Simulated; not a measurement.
# How long does PBE0 take for Hf2H8O8?

Hf2H8O8 has 18 atoms, and is taken here with a charge of +1 and with spin multiplicity 2. A run at the PBE0-D4/def2-TZVP level (376 basis functions) took 12 s, on one NVIDIA H100 GPU and 2 threads of an AMD EPYC 7R13 (Zen 3).

Neighbour distances: Hf–Hf 3.65 Å, Hf–O 1.95 to 2.19 Å, O–H 0.96 to 0.97 Å. Single points, run with an electronic-structure code. Settings: def2-TZVP (376 functions); unrestricted; no search from other starts; core potential. Hardware for each run: one NVIDIA H100 GPU and 2 threads of an AMD EPYC 7R13 (Zen 3).

| Method | Energy (hartree) | Wall time | Notes |
| --- | --- | --- | --- |
| PBE-D4 | −702.60662 | 10 s | started from an earlier run |
| PBE0-D4 | −702.48884 | 12 s |  |
| ωB97M-V | −702.79787 | 30 s | started from an earlier run |

No ratio to PBE-D4 is drawn for PBE0-D4 or ωB97M-V, because of different settings or a start from an earlier run.

The PBE0-D4 run was launched with `dft run in.yaml --threads 2 --pin off --events-out ev --progress --plain --max-ram 20480MiB --backend cuda --devices 0, --max-vram 18GiB`.

Times are wall-clock times, each measured once on a host shared with other jobs, which makes it rough. Other jobs may have used the GPU too. The program was a development build of December 2026, and later builds may differ in speed. The results hold for the settings shown, and need not be converged.
